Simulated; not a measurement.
The cost of calculations on C2H5BClGa

C2H5BClGa has 10 atoms, and is taken here as neutral and with spin multiplicity 1. A run at the r²SCAN-D4/def2-SVP level (117 basis functions) needed 2.6 s, on 2 threads of an Arm Neoverse V1.

Neighbour distances include: Ga–Cl 2.16 Å, Ga–B 2.17 Å, C–C 1.51 Å, B–C 1.42 Å. Single points, computed with an electronic-structure code. Hardware for each run: 2 threads of an Arm Neoverse V1.

Method     Basis                     Energy (hartree)  Wall time  Notes
r²SCAN-D4  def2-SVP (117 functions)  −2488.56168       2.6 s      no search from other starts
HF         STO-3G (47 functions)     −2457.50780       0.32 s

No ratio is drawn from the two times, since the runs differ in settings.

The r²SCAN-D4/def2-SVP run was launched with:
    dft run input.yaml --threads 2 --pin off --max-ram 4350MiB --events-out events.jsonl --progress --plain --runs-dir runs

Times are wall-clock times, each measured once on a host shared with other jobs, which makes it rough. The times of the program are those of a development build of December 2026. Unless noted, its times include a search for a lower state from other starts. The results hold for the settings shown, and need not be converged.
